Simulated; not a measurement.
# The cost of calculations on C4H7Cl

C4H7Cl (SMILES CC1CC1Cl) has 12 atoms, and is taken here as neutral and with spin multiplicity 3, which need not be its ground state. A run at the ωB97X/def2-mTZVPP level (138 basis functions) needed 16 s, on 4 threads of an Arm Neoverse V2. Every run below took under a minute.

Neighbour distances: C–Cl 1.76 Å, C–C 1.50 to 1.51 Å, C–H 1.08 to 1.09 Å. Single point, computed with an electronic-structure code. Settings: def2-SVP (109 functions); unrestricted; no search from other starts. r²SCAN-D4 took 5.7 s on 2 threads of an Arm Neoverse V2. Result: energy −616.18484 hartree.

Another geometry was used too. Neighbour distances: C–Cl 1.79 Å, C–C 1.22 to 1.69 Å, C–H 0.52 to 1.33 Å. The geometry need not be a minimum. Single point with forces, computed with an electronic-structure code. Settings: def2-mTZVPP (138 functions); restricted open-shell; scalar-relativistic. ωB97X took 16 s on 4 threads of an Arm Neoverse V2. Result: energy −616.83132 hartree, dipole 2.71 D.

The ωB97X/def2-mTZVPP run was launched with `dft run in.yaml --threads 4 --pin off --events-out ev --progress --plain --max-ram 10444MiB`.

Times are wall-clock times, each measured once on a shared host, where other jobs can slow it. The times of the program are those of a development build of December 2026. Unless noted, its times include a search for a lower state from other starts. The results hold for the settings shown, and need not be converged.
